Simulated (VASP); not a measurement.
# What LDA and r²SCAN cost for BaSrSn2O6

The system is a crystal of composition BaSrSn2O6. A run at the r²SCAN level (10 atoms, 3×3×1 k mesh) finished in 1.7 min in VASP, with 1 MPI rank on an Intel Xeon.

Cell: 10 atoms, space group P4/mmm, edges of 4.146, 4.146 and 8.295 Å, angles of 90°, 14.26 Å³ per atom. Single points with forces and stress, run with VASP 6.6.1. Settings: no spin polarisation.
- LDA (plane waves to 520 eV with PAW (Ba_sv, O, Sn_d, Sr_sv); 2×2×1 mesh; also fields on a grid): 25 s on one NVIDIA H100 GPU and 1 MPI rank on an AMD EPYC 7R13 (Zen 3); gap 0.47 eV, pressure −9.3 GPa, largest force 0.096 eV/Å
- r²SCAN (plane waves to 660 eV with PAW (Ba_sv, O, Sn_d, Sr_sv); 3×3×1 mesh): 1.7 min with 1 MPI rank on an Intel Xeon; gap 1.55 eV, pressure −4.9 GPa, largest force 0.116 eV/Å

No cost ratio is given, since the runs differ in hardware and settings. The time of r²SCAN includes a first step with PBE, which took 31 s.

Each step of the r²SCAN run was launched with `mpirun -np 1 vasp_std > vasp.out`.

Each time is the wall time of a single run on a shared host, where other jobs can slow it. Other jobs may have used the GPU too. Gaps are read on the k mesh, which can miss the band edges. The 2×2×1 and 3×3×1 meshes are coarse, and a denser one would cost more. Results belong to these settings; their convergence is not shown here.
